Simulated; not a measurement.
# Hf6In2O15 at 3 levels of theory: results, times and hardware

The system is a periodic cell of composition Hf6In2O15. A relaxation of cell and atoms at the r²SCAN level (23 atoms, 2×4×4 k mesh) finished in 1.7 min, on 8 threads of an Intel Xeon 6975P-C (Granite Rapids).

Starting cell: 23 atoms, space group Cmm2, edges of 10.064, 5.032 and 5.032 Å, angles of 90°, 11.08 Å³ per atom. Relaxations of cell and atoms, computed with an electronic-structure code. Settings: a 2×4×4 k mesh; no spin polarisation.

| Method | Basis | Relaxed volume (Å³/atom) | Gap (eV) | Wall time | Hardware |
| --- | --- | --- | --- | --- | --- |
| PBE | PAW (an earlier set), 420 eV | 12.18 | 2.05 | 57 s | 8 threads, AMD EPYC 9R45 (Zen 5) |
| PBEsol | PAW (an earlier set), 420 eV | 11.66 | 2.03 | 51 s | 8 threads, AMD EPYC 9R45 (Zen 5) |
| r²SCAN | PAW (an earlier set), 500 eV | 11.78 | 2.55 | 1.7 min | 8 threads, Intel Xeon 6975P-C (Granite Rapids) |

No ratio to PBE is drawn for r²SCAN, since the runs differ in hardware and settings.

The r²SCAN run was launched with `dft run input.yaml --threads 8 --pin off --max-ram 24576MiB --backend cpu --events-out ev --progress --plain --runs-dir out`.

Times are wall-clock times, each measured once on a shared host, where other jobs can slow it. The times of the program are those of a development build of December 2026. Gaps are read on the k mesh, which can miss the band edges. Results belong to these settings; their convergence is not shown here.
